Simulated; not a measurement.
AlSiH5S at 7 levels of theory: results, times and hardware

AlSiH5S has 8 atoms, and is taken here with a charge of +1 and with spin multiplicity 2. A run at the MP2/def2-QZVPP level (360 basis functions) needed 43 s, on 2 threads of an Arm Neoverse V2.

Neighbour distances include: Al–S 2.19 Å, Al–Si 2.45 Å, S–H 1.34 Å, Si–H 1.49 Å. Single points, run with an electronic-structure code. Settings: unrestricted. Hardware for each run: 2 threads of an Arm Neoverse V2.

Method     Basis                       Energy (hartree)  Correlation energy (hartree)  Wall time  Notes
PBE-D4     def2-TZVPP (196 functions)  −932.36791        –                             10 s
r²SCAN-D4  def2-TZVPP (196 functions)  −932.74345        –                             25 s
B3LYP-D4   def2-TZVPP (196 functions)  −932.89941        –                             14 s
PBE0-D4    def2-TZVPP (196 functions)  −932.44592        –                             16 s
ωB97M-V    def2-TZVPP (196 functions)  −932.73535        –                             52 s
B2PLYP     def2-TZVPP (196 functions)  −932.44626        –                             27 s       15 frozen orbitals
MP2        def2-TZVPP (196 functions)  −931.37086        −0.34069                      8.0 s      15 frozen orbitals
MP2        def2-QZVPP (360 functions)  −931.42593        −0.36815                      43 s       15 frozen orbitals

No ratio to PBE-D4/def2-TZVPP is drawn for the higher levels, because of different settings or searches for a lower state.

The MP2/def2-QZVPP run was launched with:
    dft run in.yaml --threads 2 --pin off --events-out ev --progress --plain --max-ram 4352MiB

Each time is the wall time of a single run on a host shared with other jobs, which makes it rough. The times of the program are those of a development build of December 2026. Unless noted, its times include a search for a lower state from other starts. The results hold for the settings shown, and need not be converged.
